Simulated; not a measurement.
# What PBE and CCSD(T) cost for C3H6IN

C3H6IN (SMILES C=C(N)CI) has 11 atoms, and is taken here as neutral and with spin multiplicity 1. A run at the CCSD(T)/def2-TZVPP level (258 basis functions) needed 2.6 min, on 4 threads of an Intel Xeon at 2.6 GHz. Every run below took under five minutes.

Neighbour distances include: C–I 2.17 Å, C–N 1.38 Å, C–C 1.34 to 1.48 Å, N–H 1.01 Å. Single points, computed with an electronic-structure code. Settings: core potential. Hardware for each run: 4 threads of an Intel Xeon at 2.6 GHz.

| Method | Basis | Energy (hartree) | Correlation energy (hartree) | HOMO–LUMO gap (eV) | Dipole (D) | Wall time | Notes |
| --- | --- | --- | --- | --- | --- | --- | --- |
| PBE-D4 | def2-TZVPP (258 functions) | −470.21691 | – | 3.19 | 1.16 | 2.4 s | also forces |
| r²SCAN-D4 | def2-TZVPP (258 functions) | −470.45997 | – | 3.56 | 1.20 | 3.7 s | also forces |
| B3LYP-D4 | def2-TZVPP (258 functions) | −470.56106 | – | 4.74 | 1.09 | 4.0 s | also forces |
| PBE0-D4 | def2-TZVPP (258 functions) | −470.25786 | – | 5.17 | – | 2.6 s |  |
| ωB97X-V | def2-TZVPP (258 functions) | −470.37863 | – | 9.49 | – | 6.5 s |  |
| B2PLYP | def2-TZVPP (258 functions) | −470.12397 | – | – | – | 5.5 s | 8 frozen orbitals |
| MP2 | def2-QZVPP (490 functions) | −469.69252 | −1.42798 | – | – | 20 s | 8 frozen orbitals |
| CCSD(T) | def2-TZVPP (258 functions) | −469.50809 | −1.25272 | – | – | 2.6 min | 8 frozen orbitals |

On like hardware and at like settings, r²SCAN-D4/def2-TZVPP took about 1.6 times as long as PBE-D4/def2-TZVPP, and B3LYP-D4/def2-TZVPP about 1.7 times. No ratio to PBE-D4/def2-TZVPP is drawn for the other higher levels, since the runs differ in settings.

The CCSD(T)/def2-TZVPP run was launched with `dft run in.yaml --threads 4 --pin off --events-out ev --progress --plain --max-ram 10444MiB`.

Times are wall-clock times, each measured once on a host shared with other jobs, which makes it rough. The program was a development build of December 2026, and later builds may differ in speed. Unless noted, its times include a search for a lower state from other starts. Results belong to these settings; their convergence is not shown here.
